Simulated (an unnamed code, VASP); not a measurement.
# How long does r²SCAN take for K2GeSe3?

The system is a crystal of composition K2GeSe3. A relaxation of cell and atoms at the r²SCAN+rVV10 level (6 atoms, 6×6×6 k mesh) needed 4.4 min in the unnamed code, on 2 threads of an AMD EPYC 7R13 (Zen 3).

Starting cell: 6 atoms, space group Imm2, edges of 8.258 Å, angles of 151.8°, 61.7° and 126.3°, 35.46 Å³ per atom. Relaxation of cell and atoms, computed with the unnamed code. Further output: fields on a grid. Settings: plane waves to 500 eV with PAW; a 6×6×6 k mesh; no spin polarisation. r²SCAN+rVV10 took 4.4 min on 2 threads of an AMD EPYC 7R13 (Zen 3). Result: relaxed volume 35.39 Å³/atom, gap 0.55 eV.

The cell is the same as at the start above. Single point with forces and stress, run with VASP 6.6.1. Settings: plane waves to 500 eV with PAW (Ge_d, K_sv, Se); a 6×6×6 k mesh; no spin polarisation; PBEsol. Result: gap 0.24 eV, pressure 0.1 GPa, largest force 0.015 eV/Å.

The r²SCAN+rVV10 run was launched with `dft run input.yaml --threads 2 --pin off --max-ram 29491MiB --backend cpu --events-out ev --progress --plain --runs-dir out`.

Each time is the wall time of a single run on a shared host, where other jobs can slow it. The unnamed code was a development build of December 2026, and later builds may differ in speed. Gaps are read on the k mesh, which can miss the band edges. The results hold for the settings shown, and need not be converged.
